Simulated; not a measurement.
# What PBE and r²SCAN cost for LiV3O8

The system is a periodic cell of composition LiV3O8. A run at the r²SCAN level (24 atoms, 4×6×2 k mesh) needed 2.5 min, on 1 thread of an Intel Xeon 6975P-C (Granite Rapids). Every run below took under five minutes.

Cell: 24 atoms, space group Pm, edges of 6.970, 3.623 and 12.473 Å, angles of 90°, 104.9° and 90°, 12.68 Å³ per atom. Single points with forces, stress, populations and field gradients, computed with an electronic-structure code. Settings: a 4×6×2 k mesh; no spin polarisation. Hardware for each run: 1 thread of an Intel Xeon 6975P-C (Granite Rapids).

| Method | Basis | Gap (eV) | Pressure (GPa) | Largest force (eV/Å) | Wall time |
| --- | --- | --- | --- | --- | --- |
| PBE | PAW, 420 eV | 1.50 | −4.9 | 1.487 | 81 s |
| r²SCAN | PAW, 500 eV | 1.76 | −9.7 | 2.181 | 2.5 min |

No cost ratio is given, since the runs differ in settings. The forces show that the atoms are well away from equilibrium.

The r²SCAN run was launched with `dft run input.yaml --threads 1 --pin off --max-ram 2560MiB --backend cpu --events-out ev --progress --plain --runs-dir out`.

Each time is the wall time of a single run on a shared host, where other jobs can slow it. The program was a development build of December 2026, and later builds may differ in speed. Gaps are read on the k mesh, which can miss the band edges. Results belong to these settings; their convergence is not shown here.
